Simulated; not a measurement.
# How long does CCSD(T) take for C2H4Si?

C2H4Si (SMILES [CH]1C[SiH-]1) has 7 atoms, and is taken here with a charge of −1 and with spin multiplicity 2. A run at the CCSD(T)/def2-SVPD level (96 basis functions) took 47 s, on 2 threads of an AMD EPYC (Zen 3). Every run below took under a minute.

Neighbour distances: Si–C 1.91 to 2.12 Å, C–C 1.45 Å, Si–H 1.57 Å, C–H 1.11 Å. Single points, run with an electronic-structure code. Settings: unrestricted. Each run used 2 threads of an AMD EPYC (Zen 3).

| Method | Basis | Energy (hartree) | Correlation energy (hartree) | Wall time | Notes |
| --- | --- | --- | --- | --- | --- |
| MP2 | def2-TZVPPD (190 functions) | −367.36455 | −0.45566 | 25 s | 7 frozen orbitals |
| CCSD(T) | def2-SVPD (96 functions) | −367.17056 | −0.44607 | 47 s | 7 frozen orbitals |

No ratio is drawn from the two times, since the runs differ in settings.

Another geometry was used too. Neighbour distances: Si–C 1.85 to 1.92 Å, C–C 1.50 Å, Si–H 1.49 Å, C–H 1.10 to 1.11 Å. Single point, computed with an electronic-structure code. Settings: def2-SVPD (96 functions); unrestricted; no search from other starts. r²SCAN-D4 took 5.4 s on 2 threads of an AMD EPYC (Zen 3). Result: energy −367.78609 hartree.

The CCSD(T)/def2-SVPD run was launched with `dft run input.yaml --threads 2 --pin off --max-ram 4350MiB --events-out events.jsonl --progress --plain --runs-dir runs`.

Times are wall-clock times, each measured once on a shared host, where other jobs can slow it. The times of the program are those of a development build of December 2026. Unless noted, its times include a search for a lower state from other starts. Results belong to these settings; their convergence is not shown here.
